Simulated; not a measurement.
# C5H4ClF3 at 3 levels of theory: results, times and hardware

C5H4ClF3 (SMILES C=C(Cl)C=CC(F)(F)F) has 13 atoms, and is taken here as neutral and with spin multiplicity 1. A run at the CCSD(T)/def2-SVP level (150 basis functions) needed 3.4 min, on 2 threads of an Intel Xeon at 2.5 GHz (Skylake/Cascade Lake). Every run below took under five minutes.

Neighbour distances: C–Cl 1.75 Å, C–F 1.34 to 1.35 Å, C–C 1.34 to 1.49 Å, C–H 1.09 to 1.10 Å. Single points, computed with an electronic-structure code. Each run used 2 threads of an Intel Xeon at 2.5 GHz (Skylake/Cascade Lake).

| Method | Basis | Energy (hartree) | Correlation energy (hartree) | Wall time | Notes |
| --- | --- | --- | --- | --- | --- |
| MP2 | def2-TZVPP (346 functions) | −951.39541 | −1.72059 | 73 s | 13 frozen orbitals |
| CCSD(T) | def2-SVP (150 functions) | −950.35707 | −1.42893 | 3.4 min | 13 frozen orbitals |

No cost ratio is given, since the runs differ in settings.

Another geometry was used too. Neighbour distances: C–Cl 1.73 Å, C–F 1.34 to 1.35 Å, C–C 1.33 to 1.49 Å, C–H 1.07 to 1.08 Å. Single point, run with an electronic-structure code. Settings: def2-SVP (150 functions); no search from other starts. r²SCAN-D4 took 8.7 s on 2 threads of an Intel Xeon at 2.5 GHz (Skylake/Cascade Lake). Result: energy −951.86085 hartree, HOMO–LUMO gap 4.08 eV.

The CCSD(T)/def2-SVP run was launched with `dft run input.yaml --threads 2 --pin off --max-ram 5220MiB --events-out events.jsonl --progress --plain --runs-dir runs`.

Times are wall-clock times, each measured once on a host shared with other jobs, which makes it rough. The program was a development build of December 2026, and later builds may differ in speed. Unless noted, its times include a search for a lower state from other starts. The results hold for the settings shown, and need not be converged.
